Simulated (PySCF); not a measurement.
# The cost of calculations on SnHOI3

SnHOI3 has 6 atoms, and is taken here as neutral and with spin multiplicity 1. A run at the CCSD(T)/def2-SVP level (123 basis functions) finished in 5.4 min in PySCF, on 2 threads of an Intel Xeon Platinum 8259CL (Cascade Lake). Every run below took under ten minutes.

Neighbour distances: Sn–I 2.65 to 2.67 Å, Sn–O 1.95 Å, O–H 0.96 Å. Single points, run with PySCF 2.14.0. Settings: density fitting; core potential. Each one ran with 2 threads of an Intel Xeon Platinum 8259CL (Cascade Lake).

| Method | Basis | Energy (hartree) | Correlation energy (hartree) | HOMO–LUMO gap (eV) | Dipole (D) | Wall time | Notes |
| --- | --- | --- | --- | --- | --- | --- | --- |
| PBE-D4 | def2-TZVPP (245 functions) | −1183.35011 | – | 2.78 | 0.87 | 44 s |  |
| SVWN5 | def2-TZVPP (245 functions) | −1181.38096 | – | 2.65 | 0.92 | 33 s |  |
| r²SCAN-D4 | def2-TZVPP (245 functions) | −1183.85480 | – | 3.19 | 0.92 | 60 s |  |
| B3LYP-D4 | def2-TZVPP (245 functions) | −1183.82555 | – | 4.14 | 0.94 | 29 s |  |
| PBE0-D4 | def2-TZVPP (245 functions) | −1183.43290 | – | 4.64 | 0.95 | 28 s |  |
| ωB97M-V | def2-TZVPP (245 functions) | −1183.33647 | – | 8.54 | 0.96 | 2.2 min |  |
| PBE-QIDH | def2-TZVPP (245 functions) | −1182.76146 | – | – | – | 30 s | 17 frozen orbitals |
| MP2 | def2-TZVPP (245 functions) | −1181.02563 | −2.03998 | – | – | 12 s | 17 frozen orbitals |
| CCSD(T) | def2-SVP (123 functions) | −1179.53071 | −0.68768 | – | – | 5.4 min | 17 frozen orbitals |

On like hardware and at like settings, ωB97M-V/def2-TZVPP took about 3.1 times as long as PBE-D4/def2-TZVPP, PBE-QIDH/def2-TZVPP about 0.68 times and MP2/def2-TZVPP about 0.28 times. A ratio under one can come from fewer iterations or a quieter host. No ratio to PBE-D4/def2-TZVPP is drawn for CCSD(T)/def2-SVP, since the runs differ in settings.

The CCSD(T)/def2-SVP run was launched with `python input.py`.

Times are wall-clock times, each measured once on a host shared with other jobs, which makes it rough. Results belong to these settings; their convergence is not shown here.
